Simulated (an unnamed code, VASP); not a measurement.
# Cu4Al4As4I4: results and run times by method

The system is an interface cell of composition Cu4Al4As4I4. A run at the HSE06 level (16 atoms, 4×4×2 k mesh) took 35 s in the unnamed code, on one NVIDIA H100 GPU and 2 threads of an AMD EPYC 7R13 (Zen 3).

Cell: 16 atoms, edges of 4.297, 6.078 and 16.493 Å, angles of 90°. Single points, computed with the unnamed code. Settings: no spin polarisation. Each run used one NVIDIA H100 GPU and 2 threads of an AMD EPYC 7R13 (Zen 3).
- r²SCAN (plane waves to 500 eV with PAW (an earlier set); 6×4×2 mesh; also forces): 4.3 s; gap 1.09 eV, largest force 0.088 eV/Å
- HSE06 (plane waves to 420 eV with PAW (an earlier set); 4×4×2 mesh): 35 s; gap 1.69 eV

No cost ratio is given, since the runs differ in settings.

The cell is the same as above. Single points with forces, stress and fields on a grid, run with VASP 6.6.1. Settings: a 6×4×2 k mesh; no spin polarisation.
- PBE (plane waves to 520 eV with PAW (Al, As, Cu, I)): gap 0.66 eV, largest force 0.019 eV/Å
- r²SCAN (plane waves to 580 eV with PAW (Al, As, Cu, I)): gap 1.09 eV, largest force 0.088 eV/Å

Each step of the r²SCAN (VASP) run was launched with `mpirun -np 1 vasp_std > vasp.out`.

Times are wall-clock times, each measured once on a host shared with other jobs, which makes it rough. Other jobs may have used the GPU too. The unnamed code was a development build of December 2026, and later builds may differ in speed. Gaps lie between the cell's highest filled and lowest empty level on the k mesh. The results hold for the settings shown, and need not be converged.
